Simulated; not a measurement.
# What PBE and CCSD(T) cost for C3H5O

C3H5O has 9 atoms, and is taken here with a charge of +1 and with spin multiplicity 1. A run at the CCSD(T)/def2-TZVPP level (194 basis functions) took 63 s, on 2 threads of an Arm Neoverse V1. Every run below took under five minutes.

Neighbour distances: C–O 1.13 Å, C–C 1.38 Å, C–H 1.09 to 1.28 Å. No bond of normal length joins C2H5 and CO, which come within 2.77 Å. Single points, run with an electronic-structure code. Settings: def2-TZVPP (194 functions). Each one ran with 2 threads of an Arm Neoverse V1.
- PBE-D4: 1.8 s; energy −192.01078 hartree
- r²SCAN-D4: 3.4 s; energy −192.13655 hartree
- B3LYP-D4: 2.5 s; energy −192.26479 hartree
- PBE0-D4: 2.9 s; energy −192.02287 hartree, HOMO–LUMO gap 5.90 eV
- ωB97M-V: 11 s; energy −192.17893 hartree
- CCSD(T) (4 frozen orbitals): 63 s; energy −191.87160 hartree, correlation energy −0.73489 hartree

On like hardware and at like settings, r²SCAN-D4 took about 1.9 times as long as PBE-D4, ωB97M-V about 6.3 times and CCSD(T) about 36 times.

The CCSD(T) run was launched with `dft run in.yaml --threads 2 --pin off --events-out ev --progress --plain --max-ram 4352MiB`.

Times are wall-clock times, each measured once on a host shared with other jobs, which makes it rough. The times of the program are those of a development build of December 2026. Unless noted, its times include a search for a lower state from other starts. Results belong to these settings; their convergence is not shown here.
